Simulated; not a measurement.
# Hf31NO64: results and run times by method

The system is a supercell of composition Hf31NO64 with a charge of −1 per cell. A run at the HSE06 level (96 atoms, 1×1×1 k mesh) finished in 32 s, on one NVIDIA H100 GPU and 4 threads of an AMD EPYC 7R13 (Zen 3), building on an earlier run.

Cell: 96 atoms, edges of 10.323, 10.425 and 10.705 Å, angles of 90°, 99.7° and 90°, 11.83 Å³ per atom. Single points with forces, computed with an electronic-structure code. Settings: a 1×1×1 k mesh; no spin polarisation. Each one ran with one NVIDIA H100 GPU and 4 threads of an AMD EPYC 7R13 (Zen 3).
- PBE (plane waves to 420 eV with PAW (an earlier set); started from an earlier run): 8.4 s; gap 2.17 eV, largest force 0.012 eV/Å
- r²SCAN (plane waves to 500 eV with PAW (an earlier set)): 11 s; gap 2.53 eV, largest force 0.478 eV/Å
- HSE06 (plane waves to 420 eV with PAW (an earlier set); started from an earlier run; also populations and analysis of states): 32 s; gap 3.73 eV, largest force 1.525 eV/Å

No ratio to PBE is drawn for r²SCAN or HSE06, since the runs differ in settings. From PBE to HSE06 the gap goes from 2.17 to 3.73 eV.

Times are wall-clock times, each measured once on a host shared with other jobs, which makes it rough. Other jobs may have used the GPU too. The program was a development build of December 2026, and later builds may differ in speed. Gaps lie between the cell's highest filled and lowest empty level on the k mesh. The results hold for the settings shown, and need not be converged.
